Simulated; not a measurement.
# What PBE and CCSD(T) cost for CH4OTe

CH4OTe (SMILES C=O.[TeH2]) has 7 atoms, and is taken here as neutral and with spin multiplicity 1. A run at the CCSD(T)/def2-TZVPPD level (204 basis functions) took 75 s, on 4 threads of an Arm Neoverse V1. Every run below took under five minutes.

Neighbour distances: C–O 1.20 Å, Te–H 1.66 Å, C–H 1.11 Å. No bond of normal length joins CH2O and H2Te, which come within 2.39 Å. Single points, computed with an electronic-structure code. Settings: core potential. Each one ran with 4 threads of an Arm Neoverse V1.

| Method | Basis | Energy (hartree) | Correlation energy (hartree) | Wall time | Notes |
| --- | --- | --- | --- | --- | --- |
| BLYP-D4 | def2-TZVPPD (204 functions) | −383.69418 | – | 1.7 s |  |
| PBE-D4 | def2-TZVPPD (204 functions) | −383.62612 | – | 1.5 s |  |
| B97M-V | def2-TZVPPD (204 functions) | −383.73180 | – | 6.0 s |  |
| r²SCAN-D4 | def2-TZVPPD (204 functions) | −383.80464 | – | 2.9 s |  |
| B3LYP-D4 | def2-TZVPPD (204 functions) | −383.86886 | – | 1.9 s |  |
| HSE06-D4 | def2-TZVPPD (204 functions) | −383.63691 | – | 1.9 s |  |
| ωB97M-V | def2-TZVPPD (204 functions) | −383.68596 | – | 6.5 s |  |
| B2PLYP | def2-TZVPPD (204 functions) | −383.50433 | – | 3.9 s | 6 frozen orbitals |
| MP2 | def2-QZVPPD (352 functions) | −383.14341 | −1.06536 | 10 s | 6 frozen orbitals |
| CCSD(T) | def2-TZVPPD (204 functions) | −382.97645 | −0.90510 | 75 s | 6 frozen orbitals |

At the same numerical settings on the same kind of machine, ωB97M-V/def2-TZVPPD took about 4.3 times as long as PBE-D4/def2-TZVPPD, B2PLYP/def2-TZVPPD about 2.6 times and CCSD(T)/def2-TZVPPD about 50 times. No ratio to PBE-D4/def2-TZVPPD is drawn for MP2/def2-QZVPPD, since the runs differ in settings.

The CCSD(T)/def2-TZVPPD run was launched with `dft run in.yaml --threads 4 --pin off --events-out ev --progress --plain --max-ram 9574MiB`.

Times are wall-clock times, each measured once on a shared host, where other jobs can slow it. The times of the program are those of a development build of December 2026. Unless noted, its times include a search for a lower state from other starts. The results hold for the settings shown, and need not be converged.
